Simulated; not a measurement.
# The cost of calculations on C7H17BO

C7H17BO has 26 atoms, and is taken here with a charge of +1 and with spin multiplicity 2. A run at the PBE0-D4/def2-TZVP level (381 basis functions) took 52 s, on 4 threads of an Arm Neoverse V1. Every run below took under a minute.

Neighbour distances include: C–O 1.44 Å, B–O 1.37 Å, C–C 1.53 to 1.54 Å, B–C 1.59 Å. Single points, computed with an electronic-structure code. Settings: def2-TZVP (381 functions); unrestricted; no search from other starts. Hardware for each run: 4 threads of an Arm Neoverse V1.

| Method | Energy (hartree) | Wall time | Notes |
| --- | --- | --- | --- |
| BLYP-D4 | −376.77080 | 16 s | started from an earlier run |
| PBE-D4 | −376.42455 | 16 s | started from an earlier run |
| PBE0-D4 | −376.46613 | 52 s |  |

No ratio to PBE-D4 is drawn for PBE0-D4, since the runs differ in settings.

The PBE0-D4 run was launched with `dft run in.yaml --threads 4 --pin off --events-out ev --progress --plain --max-ram 6963MiB`.

Each time is the wall time of a single run on a host shared with other jobs, which makes it rough. The program was a development build of December 2026, and later builds may differ in speed. The results hold for the settings shown, and need not be converged.
